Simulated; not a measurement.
# C4H8OSi: results and run times by method

C4H8OSi (SMILES C=CC([SiH3])=CO) has 14 atoms, and is taken here as neutral and with spin multiplicity 1. A run at the CCSD(T)/def2-SVP level (128 basis functions) finished in 12 s, on 2 threads of an Intel Xeon 6975P-C (Granite Rapids).

Neighbour distances include: Si–C 1.87 Å, C–O 1.34 Å, C–C 1.34 to 1.46 Å, Si–H 1.49 to 1.50 Å. Single points, run with an electronic-structure code. Hardware for each run: 2 threads of an Intel Xeon 6975P-C (Granite Rapids).

| Method | Basis | Energy (hartree) | Correlation energy (hartree) | Wall time | Notes |
| --- | --- | --- | --- | --- | --- |
| MP2 | def2-TZVPP (309 functions) | −520.99185 | −1.01179 | 11 s | 10 frozen orbitals |
| CCSD(T) | def2-SVP (128 functions) | −520.52494 | −0.91169 | 12 s | 10 frozen orbitals |

No ratio is drawn from the two times, since the runs differ in settings.

Another geometry was used too. Neighbour distances include: Si–C 1.89 Å, C–O 1.35 Å, C–C 1.33 to 1.45 Å, Si–H 1.46 to 1.48 Å. Single point, computed with an electronic-structure code. Settings: def2-SVP (128 functions); no search from other starts. r²SCAN-D4 took 1.5 s on 2 threads of an Intel Xeon 6975P-C (Granite Rapids). Result: energy −521.48395 hartree, HOMO–LUMO gap 4.21 eV.

The CCSD(T)/def2-SVP run was launched with `dft run input.yaml --threads 2 --pin off --max-ram 5220MiB --events-out events.jsonl --progress --plain --runs-dir runs`.

Each time is the wall time of a single run on a shared host, where other jobs can slow it. The program was a development build of December 2026, and later builds may differ in speed. Unless noted, its times include a search for a lower state from other starts. Results belong to these settings; their convergence is not shown here.
